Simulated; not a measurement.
# Timings for TaV3Ru4: PBEsol and r²SCAN

The system is a crystal of composition TaV3Ru4. A relaxation of cell and atoms at the r²SCAN level (8 atoms, 8×8×8 k mesh) finished in 5.2 min, on 1 thread of an Intel Xeon Platinum 8259CL (Cascade Lake). Every run below took under ten minutes.

Starting cell: 8 atoms, space group Im-3m, edges of 5.259 Å, angles of 109.5°, 13.99 Å³ per atom. Relaxation of cell and atoms, computed with an electronic-structure code. Further output: populations. Settings: plane waves to 500 eV with PAW; an 8×8×8 k mesh; spin-polarised. r²SCAN took 5.2 min on 1 thread of an Intel Xeon Platinum 8259CL (Cascade Lake). Result: relaxed volume 14.14 Å³/atom, no gap, net moment 3.39 μB.

Starting cell: 8 atoms, space group Im-3m, edges of 5.219 Å, angles of 109.5°, 13.68 Å³ per atom. Relaxation of cell and atoms, computed with an electronic-structure code. Further output: populations. Settings: plane waves to 420 eV with PAW; an 8×8×8 k mesh; spin-polarised. PBEsol took 2.6 min on 1 thread of an Intel Xeon Platinum 8488C (Sapphire Rapids). Result: relaxed volume 13.80 Å³/atom, no gap, net moment 2.23 μB.

The r²SCAN run was launched with `dft run input.yaml --threads 1 --pin off --max-ram 2560MiB --backend cpu --events-out ev --progress --plain --runs-dir out`.

Times are wall-clock times, each measured once on a shared host, where other jobs can slow it. The times of the program are those of a development build of December 2026. With spin, its times can include a search for a lower state. Some runs may not have reached the lowest state. Results belong to these settings; their convergence is not shown here.
